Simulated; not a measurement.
# How long does CCSD(T) take for GeBrCl3?

GeBrCl3 (SMILES [Cl][Ge]([Cl])([Cl])[Br]) has 5 atoms, and is taken here as neutral and with spin multiplicity 3, which need not be its ground state. A run at the CCSD(T)/def2-SVP level (118 basis functions) finished in 72 s, on 2 threads of an Arm Neoverse V2. Every run below took under five minutes.

Neighbour distances: Ge–Br 2.90 Å, Ge–Cl 2.17 to 2.26 Å. Single points, computed with an electronic-structure code. Settings: unrestricted. Hardware for each run: 2 threads of an Arm Neoverse V2.
- MP2 (def2-TZVPP, 222 functions; 33 frozen orbitals): 33 s; energy −6027.44347 hartree, correlation energy −1.05131 hartree
- CCSD(T) (def2-SVP, 118 functions; 33 frozen orbitals): 72 s; energy −6026.21070 hartree, correlation energy −0.87499 hartree

No ratio is drawn from the two times, since the runs differ in settings.

The CCSD(T)/def2-SVP run was launched with `dft run input.yaml --threads 2 --pin off --max-ram 5220MiB --events-out events.jsonl --progress --plain --runs-dir runs`.

Each time is the wall time of a single run on a shared host, where other jobs can slow it. The program was a development build of December 2026, and later builds may differ in speed. Unless noted, its times include a search for a lower state from other starts. The results hold for the settings shown, and need not be converged.
